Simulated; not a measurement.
What HF and MP2 cost for InH2F

InH2F has 4 atoms, and is taken here as neutral and with spin multiplicity 1. A run at the MP2/def2-TZVP level needed 2.8 s, on 1 thread of an Arm Neoverse V1.

Neighbour distances: In–F 1.96 Å, In–H 1.97 Å. No bond of normal length joins InHF and H, which come within 2.53 Å. Single point with forces, computed with an electronic-structure code. Settings: def2-TZVP; core potential. MP2 took 2.8 s on 1 thread of an Arm Neoverse V1. Result: energy −290.31736 hartree, correlation energy −0.53665 hartree.

Another geometry was used too. Neighbour distances: In–F 1.94 Å, In–H 2.14 Å. No bond of normal length joins InHF and H, which come within 2.57 Å. Single point with forces, computed with an electronic-structure code. Settings: def2-TZVP; core potential. HF took 1.6 s on 1 thread of an Arm Neoverse N1. Result: energy −289.76231 hartree, dipole 2.38 D.

The MP2 run was launched with:
    dft run input.yaml --threads 1 --pin off --max-ram 2560MiB --backend cpu --events-out ev --progress --plain --runs-dir out

Each time is the wall time of a single run on a shared host, where other jobs can slow it. The program was a development build of December 2026, and later builds may differ in speed. Unless noted, its times include a search for a lower state from other starts. Results belong to these settings; their convergence is not shown here.
